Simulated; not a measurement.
P2S4: results and run times by method

P2S4 has 6 atoms, and is taken here with a charge of +1 and with spin multiplicity 2. A run at the CCSD(T)/def2-SVP level (108 basis functions) finished in 16 s, on 4 threads of an Arm Neoverse V1, building on an earlier run.

Neighbour distances: S–S 2.00 Å, P–S 2.02 to 2.63 Å. Single points, computed with an electronic-structure code. Settings: unrestricted; no search from other starts; started from an earlier run. Each one ran with 4 threads of an Arm Neoverse V1.

Method     Basis                      Energy (hartree)  Correlation energy (hartree)  Wall time  Notes
PBE-D4     def2-TZVP (222 functions)  −2274.37108       –                             6.0 s      also forces
r²SCAN-D4  def2-TZVP (222 functions)  −2275.16985       –                             13 s
B3LYP-D4   def2-TZVP (222 functions)  −2275.43040       –                             12 s
PBE0-D4    def2-TZVP (222 functions)  −2274.52246       –                             14 s
ωB97M-V    def2-TZVP (222 functions)  −2275.19844       –                             29 s
MP2        def2-TZVP (222 functions)  −2272.35732       −0.93286                      10 s       30 frozen orbitals
CCSD(T)    def2-SVP (108 functions)   −2271.41707       −0.81588                      16 s       30 frozen orbitals

No ratio to PBE-D4/def2-TZVP is drawn for the higher levels, since the runs differ in settings.

The CCSD(T)/def2-SVP run was launched with:
    dft run in.yaml --threads 4 --pin off --events-out ev --progress --plain --max-ram 4787MiB

Times are wall-clock times, each measured once on a host shared with other jobs, which makes it rough. The program was a development build of December 2026, and later builds may differ in speed. The results hold for the settings shown, and need not be converged.
